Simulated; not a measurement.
# How long does CCSD(T) take for C2H6Ga3N?

C2H6Ga3N has 12 atoms, and is taken here with a charge of +1 and with spin multiplicity 2. A run at the CCSD(T)/def2-TZVPP level (321 basis functions) needed 2.5 min, on one NVIDIA H100 GPU and 2 threads of an AMD EPYC 7R13 (Zen 3). Every run below took under five minutes.

Neighbour distances include: Ga–Ga 2.46 to 2.76 Å, Ga–N 1.85 to 1.86 Å, Ga–C 1.98 to 1.99 Å, C–C 1.33 Å. Single points, computed with an electronic-structure code. Settings: unrestricted. Each one ran with one NVIDIA H100 GPU and 2 threads of an AMD EPYC 7R13 (Zen 3).

| Method | Basis | Energy (hartree) | Correlation energy (hartree) | Wall time | Notes |
| --- | --- | --- | --- | --- | --- |
| PBE-D4 | def2-TZVPP (321 functions) | −5907.85609 | – | 9.5 s |  |
| r²SCAN-D4 | def2-TZVPP (321 functions) | −5908.78541 | – | 13 s |  |
| B3LYP-D4 | def2-TZVPP (321 functions) | −5909.06039 | – | 14 s |  |
| PBE0-D4 | def2-TZVPP (321 functions) | −5907.97408 | – | 8.0 s |  |
| ωB97M-V | def2-TZVPP (321 functions) | −5908.50682 | – | 11 s |  |
| B2PLYP | def2-TZVPP (321 functions) | −5907.67493 | – | 16 s | 30 frozen orbitals |
| MP2 | def2-QZVPP (618 functions) | −5905.25438 | −1.92894 | 49 s | 30 frozen orbitals |
| CCSD(T) | def2-TZVPP (321 functions) | −5904.43897 | −1.24040 | 2.5 min | 30 frozen orbitals |

No ratio to PBE-D4/def2-TZVPP is drawn for the higher levels, because of different settings or searches for a lower state. ⟨S²⟩ of the unrestricted determinant reaches 0.94, against 0.75 for a pure spin state.

The CCSD(T)/def2-TZVPP run was launched with `dft run in.yaml --threads 2 --pin off --events-out ev --progress --plain --max-ram 22528MiB --backend cuda --devices 0, --max-vram 18GiB`.

Each time is the wall time of a single run on a host shared with other jobs, which makes it rough. Other jobs may have used the GPU too. The times of the program are those of a development build of December 2026. Unless noted, its times include a search for a lower state from other starts. The results hold for the settings shown, and need not be converged.
